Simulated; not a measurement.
# C8H6BF3Se at 3 levels of theory: results, times and hardware

C8H6BF3Se (SMILES FB(F)c1ccc2c(c1)C(F)C[Se]2) has 19 atoms, and is taken here as neutral and with spin multiplicity 1. A run at the PBE0-D4/def2-TZVP level (456 basis functions) finished in 13 s, on 8 threads of an Intel Xeon Platinum 8259CL (Cascade Lake). Every run below took under a minute.

Neighbour distances include: C–Se 1.89 to 1.98 Å, C–F 1.39 Å, B–F 1.32 Å, C–C 1.38 to 1.52 Å. Single points, run with an electronic-structure code. Hardware for each run: 8 threads of an Intel Xeon Platinum 8259CL (Cascade Lake).
- r²SCAN-D4 (def2-SVP, 230 functions; no search from other starts): 3.6 s; energy −3033.45356 hartree, HOMO–LUMO gap 3.48 eV
- HF (STO-3G, 84 functions): 0.89 s; energy −2994.93536 hartree

No ratio is drawn from the two times, since the runs differ in settings.

Another geometry was used too. Neighbour distances include: C–Se 1.89 to 1.96 Å, C–F 1.38 Å, B–F 1.32 Å, C–C 1.39 to 1.52 Å. Single point, computed with an electronic-structure code. Settings: def2-TZVP (456 functions). PBE0-D4 took 13 s on 8 threads of an Intel Xeon Platinum 8259CL (Cascade Lake). Result: energy −3033.84526 hartree.

The PBE0-D4/def2-TZVP run was launched with `dft run input.yaml --threads 8 --pin off --max-ram 13920MiB --events-out events.jsonl --progress --plain --runs-dir runs`.

Each time is the wall time of a single run on a shared host, where other jobs can slow it. The times of the program are those of a development build of December 2026. Unless noted, its times include a search for a lower state from other starts. Results belong to these settings; their convergence is not shown here.
